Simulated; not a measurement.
# What PBE and MP2 cost for C10H8Br2N2Ni

C10H8Br2N2Ni has 23 atoms, and is taken here as neutral and with spin multiplicity 3, which need not be its ground state. A run at the MP2/def2-SVP level (303 basis functions) needed 24 s, on 8 threads of an Intel Xeon 6975P-C (Granite Rapids), building on an earlier run. Every run below took under five minutes.

Neighbour distances include: Ni–Br 2.32 Å, Ni–N 1.97 Å, C–N 1.34 to 1.35 Å, C–C 1.39 to 1.47 Å. Single points, run with an electronic-structure code. Settings: unrestricted; no search from other starts; started from an earlier run. Each run used 8 threads of an Intel Xeon 6975P-C (Granite Rapids).
- PBE-D4 (def2-TZVP, 561 functions; density fitting): 11 s; energy −7150.78483 hartree
- r²SCAN-D4 (def2-TZVP, 561 functions; density fitting): 21 s; energy −7152.07965 hartree
- BHLYP-D4 (def2-TZVP, 561 functions; density fitting): 61 s; energy −7152.04943 hartree
- PBE0-D4 (def2-TZVP, 561 functions; density fitting): 61 s; energy −7150.98417 hartree
- MP2 (def2-SVP, 303 functions; 35 frozen orbitals): 24 s; energy −7145.27888 hartree, correlation energy −2.35279 hartree

No ratio to PBE-D4/def2-TZVP is drawn for the higher levels, because of different settings or a start from an earlier run. ⟨S²⟩ of the unrestricted determinant reaches 2.60, against 2.00 for a pure spin state.

The MP2/def2-SVP run was launched with `dft run in.yaml --threads 8 --pin off --events-out ev --progress --plain --max-ram 19148MiB`.

Times are wall-clock times, each measured once on a host shared with other jobs, which makes it rough. The program was a development build of December 2026, and later builds may differ in speed. The results hold for the settings shown, and need not be converged.
